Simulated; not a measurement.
# C6H5Br: results and run times by method

C6H5Br (SMILES C#CC(Br)=CC=C) has 12 atoms, and is taken here as neutral and with spin multiplicity 1. A run at the CCSD(T)/def2-SVP level (141 basis functions) needed 72 s, on 2 threads of an Intel Xeon Platinum 8488C (Sapphire Rapids). Every run below took under five minutes.

Neighbour distances: C–Br 1.92 Å, C–C 1.22 to 1.45 Å, C–H 1.07 to 1.10 Å. Single points, computed with an electronic-structure code. Each run used 2 threads of an Intel Xeon Platinum 8488C (Sapphire Rapids).

| Method | Basis | Energy (hartree) | Correlation energy (hartree) | Wall time | Notes |
| --- | --- | --- | --- | --- | --- |
| MP2 | def2-TZVPP (304 functions) | −2803.72223 | −1.21482 | 28 s | 15 frozen orbitals |
| CCSD(T) | def2-SVP (141 functions) | −2803.02742 | −1.09145 | 72 s | 15 frozen orbitals |

No cost ratio is given, since the runs differ in settings.

Another geometry was used too. Neighbour distances: C–Br 1.92 Å, C–C 1.20 to 1.44 Å, C–H 1.05 to 1.08 Å. Single point, run with an electronic-structure code. Settings: def2-SVP (141 functions); no search from other starts. r²SCAN-D4 took 3.6 s on 2 threads of an Intel Xeon Platinum 8488C (Sapphire Rapids). Result: energy −2805.05910 hartree, HOMO–LUMO gap 3.32 eV.

The CCSD(T)/def2-SVP run was launched with `dft run input.yaml --threads 2 --pin off --max-ram 5220MiB --events-out events.jsonl --progress --plain --runs-dir runs`.

Times are wall-clock times, each measured once on a host shared with other jobs, which makes it rough. The program was a development build of December 2026, and later builds may differ in speed. Unless noted, its times include a search for a lower state from other starts. The results hold for the settings shown, and need not be converged.
